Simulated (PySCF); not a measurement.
# C5H7F3O at 2 levels of theory: results, times and hardware

C5H7F3O (SMILES C=CC(C)(O)C(F)(F)F) has 16 atoms, and is taken here as neutral and with spin multiplicity 1. An NMR calculation at the PBE0/pcSseg-1 level (188 basis functions) finished in 25 s in PySCF, on 1 thread of an AMD EPYC 7B13 (Zen 3).

Neighbour distances include: C–F 1.34 to 1.35 Å, C–O 1.40 Å, C–C 1.32 to 1.55 Å, O–H 0.97 Å. NMR calculations with field gradients, run with PySCF 2.14.0 (with in-house routines). Settings: density fitting.
- PBE0 (pcSseg-1, 188 functions): 25 s on 1 thread of an AMD EPYC 7B13 (Zen 3); mean C shielding 85.2 ppm, mean H shielding 28.24 ppm, HOMO–LUMO gap 7.95 eV
- ωB97X-D (6-31G*, 140 functions): 23 s on 1 thread of an Arm Neoverse V2; mean C shielding 102.3 ppm, mean H shielding 29.21 ppm, HOMO–LUMO gap 11.82 eV

No ratio is drawn from the two times, since the runs differ in hardware and settings.

Each time is the wall time of a single run on a host shared with other jobs, which makes it rough. Results belong to these settings; their convergence is not shown here.
